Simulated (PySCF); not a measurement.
# C6H6GeS: results and run times by method

C6H6GeS (SMILES C#Cc1csc[c]1[GeH3]) has 14 atoms, and is taken here as neutral and with spin multiplicity 1. An NMR calculation at the PBE0/pcSseg-1 level (197 basis functions) took 30 s in PySCF, on 1 thread of an Arm Neoverse V1. Every run below took under a minute.

Neighbour distances include: Ge–C 1.94 Å, C–S 1.72 Å, C–C 1.20 to 1.43 Å, Ge–H 1.49 Å. NMR calculations, computed with PySCF 2.14.0 (with in-house routines). Settings: pcSseg-1 (197 functions); density fitting. Each one ran with 1 thread of an Arm Neoverse V1.
- LC-ωPBE (continuum solvent, dimethylsulfoxide): 37 s; mean C shielding 65.1 ppm, mean H shielding 26.53 ppm, HOMO–LUMO gap 10.46 eV
- PBE0: 30 s; mean C shielding 66.4 ppm, mean H shielding 26.68 ppm, HOMO–LUMO gap 5.85 eV

No ratio is drawn from the two times, since the runs differ in settings.

Each time is the wall time of a single run on a shared host, where other jobs can slow it. Results belong to these settings; their convergence is not shown here.
